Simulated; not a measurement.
# CH5FOSSi at 8 levels of theory: results, times and hardware

CH5FOSSi (SMILES OC(F)[SiH2]S) has 10 atoms, and is taken here as neutral and with spin multiplicity 1. A run at the CCSD(T)/def2-TZVPP level (247 basis functions) finished in 2.1 min, on 4 threads of an Arm Neoverse V2.

Neighbour distances include: Si–S 2.14 Å, Si–C 1.91 Å, C–F 1.40 Å, C–O 1.37 Å. Single points, run with an electronic-structure code. Hardware for each run: 4 threads of an Arm Neoverse V2.

| Method | Basis | Energy (hartree) | Correlation energy (hartree) | HOMO–LUMO gap (eV) | Dipole (D) | Wall time | Notes |
| --- | --- | --- | --- | --- | --- | --- | --- |
| PBE-D4 | def2-TZVPP (247 functions) | −903.46526 | – | 5.62 | 1.24 | 2.0 s | also forces |
| r²SCAN-D4 | def2-TZVPP (247 functions) | −903.85217 | – | 6.30 | 1.31 | 4.0 s | also forces |
| PBE0-D4 | def2-TZVPP (247 functions) | −903.52817 | – | 7.77 | – | 2.5 s |  |
| ωB97M-V | def2-TZVPP (247 functions) | −903.89317 | – | 11.65 | 1.46 | 9.5 s | also forces |
| ωB97X-V | def2-TZVPP (247 functions) | −903.82936 | – | 12.14 | – | 6.5 s |  |
| B2PLYP | def2-TZVPP (247 functions) | −903.61703 | – | – | – | 4.5 s | 13 frozen orbitals |
| MP2 | def2-QZVPP (461 functions) | −902.75060 | −1.04041 | – | – | 17 s | 13 frozen orbitals |
| CCSD(T) | def2-TZVPP (247 functions) | −902.72149 | −1.04106 | – | – | 2.1 min | 13 frozen orbitals |

At the same numerical settings on the same kind of machine, r²SCAN-D4/def2-TZVPP took about 2.0 times as long as PBE-D4/def2-TZVPP, and ωB97M-V/def2-TZVPP about 4.6 times. No ratio to PBE-D4/def2-TZVPP is drawn for the other higher levels, since the runs differ in settings.

The CCSD(T)/def2-TZVPP run was launched with `dft run in.yaml --threads 4 --pin off --events-out ev --progress --plain --max-ram 10444MiB`.

Times are wall-clock times, each measured once on a shared host, where other jobs can slow it. The program was a development build of December 2026, and later builds may differ in speed. Unless noted, its times include a search for a lower state from other starts. Results belong to these settings; their convergence is not shown here.
